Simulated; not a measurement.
RuF6 at 3 levels of theory: results, times and hardware

RuF6 has 7 atoms, and is taken here with a charge of −1 and with spin multiplicity 2. A run at the PBE0-D4/def2-TZVPD level (280 basis functions) needed 40 s, on 4 threads of an Arm Neoverse V1. Every run below took under a minute.

Neighbour distances: Ru–F 1.84 Å. Single points, run with an electronic-structure code. Settings: def2-TZVPD (280 functions); unrestricted; no search from other starts; core potential. Each one ran with 4 threads of an Arm Neoverse V1.

Method     Energy (hartree)  Wall time  Notes
PBE-D4     −693.92792        17 s       started from an earlier run
r²SCAN-D4  −694.25432        38 s       started from an earlier run
PBE0-D4    −693.82847        40 s

No ratio to PBE-D4 is drawn for r²SCAN-D4 or PBE0-D4, because of different settings or a start from an earlier run. ⟨S²⟩ of the unrestricted determinant reaches 1.75, against 0.75 for a pure spin state.

The PBE0-D4 run was launched with:
    dft run in.yaml --threads 4 --pin off --events-out ev --progress --plain --max-ram 4787MiB

Each time is the wall time of a single run on a host shared with other jobs, which makes it rough. The times of the program are those of a development build of December 2026. The results hold for the settings shown, and need not be converged.
